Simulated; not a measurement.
# How long does r²SCAN take for YGa3?

The system is a crystal of composition YGa3. A run at the r²SCAN level (4 atoms, 8×8×8 k mesh) needed 6.1 s, on 2 threads of an Arm Neoverse V2.

Cell: 4 atoms, space group Pm-3m, edges of 4.284 Å, angles of 90°, 19.66 Å³ per atom. Single points with forces, stress and populations, run with an electronic-structure code. Settings: an 8×8×8 k mesh; no spin polarisation. Each run used 2 threads of an Arm Neoverse V2.
- LDA (plane waves to 420 eV with PAW): 2.5 s; no gap, pressure −5.9 GPa
- PBEsol (plane waves to 420 eV with PAW): 2.6 s; no gap, pressure −3.6 GPa
- r²SCAN (plane waves to 500 eV with PAW; also fields on a grid): 6.1 s; no gap, pressure −1.8 GPa

No ratio to LDA is drawn for r²SCAN, since the runs differ in settings.

The r²SCAN run was launched with `dft run input.yaml --threads 2 --pin off --max-ram 2662MiB --backend cpu --events-out ev --progress --plain --runs-dir out`.

Each time is the wall time of a single run on a host shared with other jobs, which makes it rough. The program was a development build of December 2026, and later builds may differ in speed. Results belong to these settings; their convergence is not shown here.
